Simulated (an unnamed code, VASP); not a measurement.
How long does r²SCAN take for Al4BiN3?

The system is a crystal of composition Al4BiN3. A run at the r²SCAN level (8 atoms, 6×6×6 k mesh) needed 5.6 s in the unnamed code, on 2 threads of an AMD EPYC 7R13 (Zen 3).

Cell: 8 atoms, space group P-43m, edges of 4.859 Å, angles of 90°, 14.34 Å³ per atom. Single points with forces, stress and bands on a path, run with the unnamed code. Settings: a 6×6×6 k mesh; no spin polarisation. Each run used 2 threads of an AMD EPYC 7R13 (Zen 3).

Method  Basis        Gap (eV)  Pressure (GPa)  Largest force (eV/Å)  Wall time
PBE     PAW, 420 eV  none      3.1             0.101                 5.2 s
r²SCAN  PAW, 500 eV  none      0.0             0.004                 5.6 s

No cost ratio is given, since the runs differ in settings.

Starting cell: 8 atoms, space group P-43m, edges of 4.897 Å, angles of 90°, 14.68 Å³ per atom. Relaxation of cell and atoms, computed with VASP 6.6.1. Settings: plane waves to 660 eV with PAW (Al, Bi_d, N); a 6×6×6 k mesh; no spin polarisation; r²SCAN with 1 MPI rank on an Intel Xeon Platinum 8481C (Sapphire Rapids). Result: relaxed volume 14.30 Å³/atom, no gap.

The r²SCAN (unnamed code) run was launched with:
    dft run input.yaml --threads 2 --pin off --max-ram 20275MiB --backend cpu --events-out ev --progress --plain --runs-dir out

Each time is the wall time of a single run on a shared host, where other jobs can slow it. The times of the unnamed code are those of a development build of December 2026. Results belong to these settings; their convergence is not shown here.
